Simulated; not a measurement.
# How long does r²SCAN take for C3H5BrCl2?

C3H5BrCl2 (SMILES CCC(Cl)(Cl)Br) has 11 atoms, and is taken here as neutral and with spin multiplicity 1. A run at the r²SCAN-D4/def2-SVP level (135 basis functions) needed 2.2 s, on 4 threads of an Arm Neoverse V1. Every run below took under ten seconds.

Neighbour distances: C–Br 1.98 Å, C–Cl 1.78 Å, C–C 1.52 Å, C–H 1.09 Å. Single points, computed with an electronic-structure code. Each one ran with 4 threads of an Arm Neoverse V1.

| Method | Basis | Energy (hartree) | Wall time | Notes |
| --- | --- | --- | --- | --- |
| r²SCAN-D4 | def2-SVP (135 functions) | −3611.05914 | 2.2 s | no search from other starts |
| HF | STO-3G (56 functions) | −3568.95284 | 0.26 s |  |

No ratio is drawn from the two times, since the runs differ in settings.

The r²SCAN-D4/def2-SVP run was launched with `dft run input.yaml --threads 4 --pin off --max-ram 7830MiB --events-out events.jsonl --progress --plain --runs-dir runs`.

Times are wall-clock times, each measured once on a host shared with other jobs, which makes it rough. The times of the program are those of a development build of December 2026. Unless noted, its times include a search for a lower state from other starts. The results hold for the settings shown, and need not be converged.
